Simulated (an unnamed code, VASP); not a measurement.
# Y2SbN3: results and run times by method

The system is a crystal of composition Y2SbN3. A relaxation of cell and atoms at the r²SCAN+rVV10 level (6 atoms, 8×8×8 k mesh) finished in 1.7 min in the unnamed code, on 2 threads of an AMD EPYC 7R13 (Zen 3).

Starting cell: 6 atoms, space group Immm, edges of 6.830 Å, angles of 151.7°, 145.6° and 45.1°, 14.20 Å³ per atom. Relaxation of cell and atoms, computed with the unnamed code. Settings: plane waves to 500 eV with PAW; an 8×8×8 k mesh; no spin polarisation. r²SCAN+rVV10 took 1.7 min on 2 threads of an AMD EPYC 7R13 (Zen 3). Result: relaxed volume 14.30 Å³/atom, no gap.

The cell is the same as at the start above. Single point with forces, stress and fields on a grid, run with VASP 6.6.1. Settings: plane waves to 600 eV with PAW (N, Sb, Y_sv); an 8×8×8 k mesh; no spin polarisation; PBEsol. Result: no gap, pressure 0.2 GPa, largest force 0.026 eV/Å.

The r²SCAN+rVV10 run was launched with `dft run input.yaml --threads 2 --pin off --max-ram 29491MiB --backend cpu --events-out ev --progress --plain --runs-dir out`.

Times are wall-clock times, each measured once on a shared host, where other jobs can slow it. The times of the unnamed code are those of a development build of December 2026. The results hold for the settings shown, and need not be converged.
